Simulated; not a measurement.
# C48H38S2 at 2 levels of theory: results, times and hardware

C48H38S2 has 88 atoms, and is taken here with a charge of −1 and with spin multiplicity 2. A run at the PBE0-D4/def2-SVP level (898 basis functions) needed 11 min, on one NVIDIA H100 GPU and 4 threads of an AMD EPYC 7R13 (Zen 3).

Neighbour distances: C–S 1.76 to 1.77 Å, C–C 1.36 to 1.46 Å, S–H 1.36 Å, C–H 1.10 Å. Single points, computed with an electronic-structure code. Settings: def2-SVP (898 functions); unrestricted; no search from other starts; density fitting. Each one ran with one NVIDIA H100 GPU and 4 threads of an AMD EPYC 7R13 (Zen 3).

| Method | Energy (hartree) | Wall time | Notes |
| --- | --- | --- | --- |
| PBE-D4 | −2644.26016 | 19 s | started from an earlier run |
| PBE0-D4 | −2644.47201 | 11 min |  |

No cost ratio is given, since the runs differ in settings.

The PBE0-D4 run was launched with `dft run in.yaml --threads 4 --pin off --events-out ev --progress --plain --max-ram 66560MiB --backend cuda --devices 0, --max-vram 37GiB`.

Each time is the wall time of a single run on a host shared with other jobs, which makes it rough. Other jobs may have used the GPU too. The program was a development build of December 2026, and later builds may differ in speed. Results belong to these settings; their convergence is not shown here.
